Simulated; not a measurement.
# CH3GeN at 2 levels of theory: results, times and hardware

CH3GeN has 6 atoms, and is taken here with a charge of +1 and with spin multiplicity 2. A run at the PBE0-D4/def2-TZVP level (128 basis functions) needed 2.9 s, on 4 threads of an Intel Xeon at 2.5 GHz, building on an earlier run.

Neighbour distances include: Ge–N 1.98 Å, Ge–C 2.10 Å, C–N 1.20 Å, Ge–H 1.51 Å. Single points, computed with an electronic-structure code. Settings: def2-TZVP (128 functions); unrestricted; no search from other starts; started from an earlier run. Each one ran with 4 threads of an Intel Xeon at 2.5 GHz.
- PBE-D4: 1.9 s; energy −2170.89040 hartree
- PBE0-D4: 2.9 s; energy −2170.94264 hartree

No cost ratio is given, because of a start from an earlier run.

The PBE0-D4 run was launched with `dft run in.yaml --threads 4 --pin off --events-out ev --progress --plain --max-ram 3916MiB`.

Each time is the wall time of a single run on a shared host, where other jobs can slow it. The program was a development build of December 2026, and later builds may differ in speed. The results hold for the settings shown, and need not be converged.
